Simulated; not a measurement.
# How long does r²SCAN take for C4H2F4O?

C4H2F4O (SMILES FC1=COC(F)C1(F)F) has 11 atoms, and is taken here as neutral and with spin multiplicity 1. A run at the r²SCAN-D4/def2-SVP level (136 basis functions) took 1.8 s, on 4 threads of an Arm Neoverse V1. Every run below took under ten seconds.

Neighbour distances: C–F 1.33 to 1.36 Å, C–O 1.36 to 1.40 Å, C–C 1.33 to 1.56 Å, C–H 1.07 to 1.10 Å. Single points, computed with an electronic-structure code. Hardware for each run: 4 threads of an Arm Neoverse V1.

| Method | Basis | Energy (hartree) | Wall time | Notes |
| --- | --- | --- | --- | --- |
| r²SCAN-D4 | def2-SVP (136 functions) | −627.40267 | 1.8 s | no search from other starts |
| HF | STO-3G (47 functions) | −616.75015 | 0.20 s |  |

No ratio is drawn from the two times, since the runs differ in settings.

The r²SCAN-D4/def2-SVP run was launched with `dft run input.yaml --threads 4 --pin off --max-ram 7830MiB --events-out events.jsonl --progress --plain --runs-dir runs`.

Each time is the wall time of a single run on a shared host, where other jobs can slow it. The times of the program are those of a development build of December 2026. Unless noted, its times include a search for a lower state from other starts. The results hold for the settings shown, and need not be converged.
